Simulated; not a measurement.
What PBE and RPA@PBE cost for Pd2H4

Pd2H4 has 6 atoms, and is taken here as neutral and with spin multiplicity 3, which need not be its ground state. A run at the RPA@PBE/def2-TZVP level (104 basis functions) finished in 3.5 s, on 4 threads of an Arm Neoverse V1, building on an earlier run. Every run below took under a minute.

Neighbour distances: Pd–Pd 2.55 Å, Pd–H 1.75 to 1.90 Å. Single points, computed with an electronic-structure code. Settings: unrestricted; no search from other starts. Each run used 4 threads of an Arm Neoverse V1.

Method      Basis                      Energy (hartree)  Correlation energy (hartree)  Wall time  Notes
PBE-D4      def2-TZVP (104 functions)  −258.19483        –                             2.4 s      core potential; started from an earlier run
r²SCAN-D4   def2-TZVP (104 functions)  −258.24231        –                             5.5 s      core potential; started from an earlier run
HF          STO-3G (58 functions)      −9780.87605       –                             3.2 s
HSE06-D4    def2-TZVP (104 functions)  −258.12367        –                             2.9 s      core potential; started from an earlier run
r²SCAN0-D4  def2-TZVP (104 functions)  −258.14085        –                             13 s       core potential; started from an earlier run
ωB97X-V     def2-TZVP (104 functions)  −258.07138        –                             25 s       core potential; started from an earlier run
RPA@PBE     def2-TZVP (104 functions)  −257.67928        −1.45961                      3.5 s      no frozen orbitals; core potential; started from an earlier run

No ratio to PBE-D4/def2-TZVP is drawn for the higher levels, because of a start from an earlier run. ⟨S²⟩ of the unrestricted determinant reaches 3.22, against 2.00 for a pure spin state.

The RPA@PBE/def2-TZVP run was launched with:
    dft run in.yaml --threads 4 --pin off --events-out ev --progress --plain --max-ram 3916MiB

Times are wall-clock times, each measured once on a shared host, where other jobs can slow it. The program was a development build of December 2026, and later builds may differ in speed. The results hold for the settings shown, and need not be converged.
